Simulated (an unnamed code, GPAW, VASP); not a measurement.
# The cost of calculations on FeO

The system is a crystal of composition FeO. A run at the G₀W₀@HSE06 level (4 atoms, 3×3×3 k mesh) took 34 min in VASP, with 4 MPI ranks on an Intel Xeon 6975P-C (Granite Rapids).

Starting cell: 2 atoms, space group I4/mmm, edges of 3.078 Å, angles of 117.3°, 117.3° and 94.8°, 10.70 Å³ per atom. Relaxations of cell and atoms, run with the unnamed code. Settings: plane waves to 420 eV with PAW; spin-polarised.

| Method | k mesh | Relaxed volume (Å³/atom) | Gap (eV) | Net moment (μB) |
| --- | --- | --- | --- | --- |
| PBE | 12×12×12 | 10.00 | none | 4.00 |
| revPBE | 12×12×12 | 10.23 | none | 4.00 |
| PBEsol0 | 6×6×6 | 10.13 | 1.59 | 4.00 |

No ratio to PBE is drawn for PBEsol0, since the runs differ in hardware and settings.

Another cell: 4 atoms, space group Fm-3m, edges of 5.280 Å, angles of 33.6°, 10.01 Å³ per atom. Single point with populations, run with VASP 6.6.1. Settings: plane waves to 500 eV with PAW (Fe_GW, O_GW); a 3×3×3 k mesh; spin-polarised. G₀W₀@HSE06 (120 bands; screening to 130 eV; PRECFOCK = Fast) took 34 min with 4 MPI ranks on an Intel Xeon 6975P-C (Granite Rapids). Result: gap 0.29 eV.

The 0.29 eV of G₀W₀@HSE06 is a quasiparticle gap; its starting point has 1.72 eV. Of the 34 min for G₀W₀@HSE06, the GW step itself took 45 s.

Another cell: 2 atoms, space group Fm-3m, edges of 3.048 Å, angles of 60°, 10.01 Å³ per atom. Single points, computed with GPAW 26.7.0. Settings: spin-polarised.

| Method | Basis | k mesh | Gap (eV) | Pressure (GPa) | Net moment (μB) | Notes |
| --- | --- | --- | --- | --- | --- | --- |
| PBE | PAW, 800 eV | 11×11×11 | none | 0.8 | 4.00 | also stress |
| r²SCAN | PAW, 800 eV | 11×11×11 | none | −4.8 | 4.00 | also stress |
| HSE06 | PAW, 600 eV | 4×4×4 | none | – | 4.03 |  |

The starting cell is the same as just above. Relaxations of cell and atoms, computed with VASP 6.6.1. Further output: populations. Settings: plane waves to 600 eV with PAW (Fe, O); an 8×8×8 k mesh; spin-polarised. Hardware for each run: 1 MPI rank on an Intel Xeon Platinum 8259CL (Cascade Lake).

| Method | Relaxed volume (Å³/atom) | Gap (eV) | Net moment (μB) | Wall time |
| --- | --- | --- | --- | --- |
| RPBE | 10.31 | none | 4.00 | 32 s |
| r²SCAN | 9.70 | none | 4.00 | 99 s |

No cost ratio is given, since the runs differ in settings. The cell relaxes to 9.70 Å³ per atom with r²SCAN, against 10.31 with RPBE.

Each step of the G₀W₀@HSE06 run was launched with `mpirun -np 4 vasp_std > vasp.out`.

Times are wall-clock times, each measured once on a host shared with other jobs, which makes it rough. Gaps are read on the k mesh, which can miss the band edges. The 3×3×3 and 4×4×4 meshes are coarse, and a denser one would cost more. Some runs may not have reached the lowest state. The results hold for the settings shown, and need not be converged.
